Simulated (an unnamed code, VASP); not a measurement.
W21 at 2 levels of theory: results, times and hardware

The system is a slab of composition W21. A relaxation of the atoms at the r²SCAN level (21 atoms, 7×7×1 k mesh) took 36 min in the unnamed code, on 4 threads of an AMD EPYC (Zen 3).

Starting cell: 21 atoms, edges of 5.053, 5.053 and 27.633 Å, angles of 90°. Relaxation of the atoms, computed with the unnamed code. Further output: fields on a grid. Settings: plane waves to 500 eV with PAW; a 7×7×1 k mesh; no spin polarisation. r²SCAN took 36 min on 4 threads of an AMD EPYC (Zen 3). Result: no gap.

Another structure of this composition: 21 atoms, edges of 7.735, 7.735 and 30.446 Å, angles of 90°, 90° and 120°. Single point with forces and stress, run with VASP 6.6.1. Settings: plane waves to 400 eV with PAW (W_sv); a 6×6×1 k mesh; no spin polarisation; PBE with 1 MPI rank on an Intel Xeon (Emerald Rapids). Result: no gap, largest force 2.777 eV/Å.

The forces show that the atoms are well away from equilibrium.

The r²SCAN run was launched with:
    dft run input.yaml --threads 4 --pin off --max-ram 10240MiB --backend cpu --events-out ev --progress --plain --runs-dir out

Times are wall-clock times, each measured once on a shared host, where other jobs can slow it. The times of the unnamed code are those of a development build of December 2026. The results hold for the settings shown, and need not be converged.
